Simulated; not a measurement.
# What PBE and r²SCAN cost for Hf8CoO16

The system is a supercell of composition Hf8CoO16 with a charge of +2 per cell. A run at the r²SCAN level (25 atoms, 1×1×1 shifted k mesh) finished in 11 s, on one NVIDIA H100 GPU and 2 threads of an AMD EPYC 7R13 (Zen 3). Every run below took under a minute.

Cell: 25 atoms, edges of 7.471, 6.784 and 7.336 Å, angles of 63.8°, 65.7° and 61.7°, 11.36 Å³ per atom. Single points with forces, run with an electronic-structure code. Settings: a 1×1×1 shifted k mesh; spin-polarised; total moment held. Each run used one NVIDIA H100 GPU and 2 threads of an AMD EPYC 7R13 (Zen 3).

| Method | Basis | Gap (eV) | Largest force (eV/Å) | Net moment (μB) | Wall time |
| --- | --- | --- | --- | --- | --- |
| LDA | PAW (an earlier set), 420 eV | 0.21 | – | 1.00 | 6.0 s |
| PBE | PAW (an earlier set), 550 eV | 0.77 | 0.009 | 1.00 | 5.9 s |
| r²SCAN | PAW (an earlier set), 500 eV | 1.98 | – | 1.00 | 11 s |

No ratio to PBE is drawn for r²SCAN, since the runs differ in settings.

Times are wall-clock times, each measured once on a shared host, where other jobs can slow it. Other jobs may have used the GPU too. The times of the program are those of a development build of December 2026. With spin, its times can include a search for a lower state. Gaps lie between the cell's highest filled and lowest empty level on the k mesh. The 1×1×1 mesh is coarse, and a denser one would cost more. Some runs may not have reached the lowest state. Results belong to these settings; their convergence is not shown here.
